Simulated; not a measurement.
# C2H6FInSi: results and run times by method

C2H6FInSi has 11 atoms, and is taken here as neutral and with spin multiplicity 1. A run at the CCSD(T)/def2-SVP level (116 basis functions) took 22 s, on 2 threads of an Arm Neoverse V1. Every run below took under a minute.

Neighbour distances include: In–C 2.31 Å, Si–F 1.66 Å, Si–C 1.86 Å, C–C 1.53 Å. Single points, computed with an electronic-structure code. Settings: core potential. Hardware for each run: 2 threads of an Arm Neoverse V1.
- MP2 (def2-TZVPP, 269 functions; 12 frozen orbitals): 11 s; energy −657.95190 hartree, correlation energy −0.99759 hartree
- CCSD(T) (def2-SVP, 116 functions; 12 frozen orbitals): 22 s; energy −657.34427 hartree, correlation energy −0.71347 hartree

No cost ratio is given, since the runs differ in settings.

Another geometry was used too. Neighbour distances include: In–C 2.38 Å, Si–F 1.66 Å, Si–C 1.88 Å, C–C 1.55 Å. Single point, run with an electronic-structure code. Settings: def2-SVP (116 functions); no search from other starts; core potential. r²SCAN-D4 took 3.0 s on 2 threads of an Arm Neoverse V1. Result: energy −659.05881 hartree.

The CCSD(T)/def2-SVP run was launched with `dft run input.yaml --threads 2 --pin off --max-ram 4350MiB --events-out events.jsonl --progress --plain --runs-dir runs`.

Each time is the wall time of a single run on a shared host, where other jobs can slow it. The times of the program are those of a development build of December 2026. Unless noted, its times include a search for a lower state from other starts. Results belong to these settings; their convergence is not shown here.
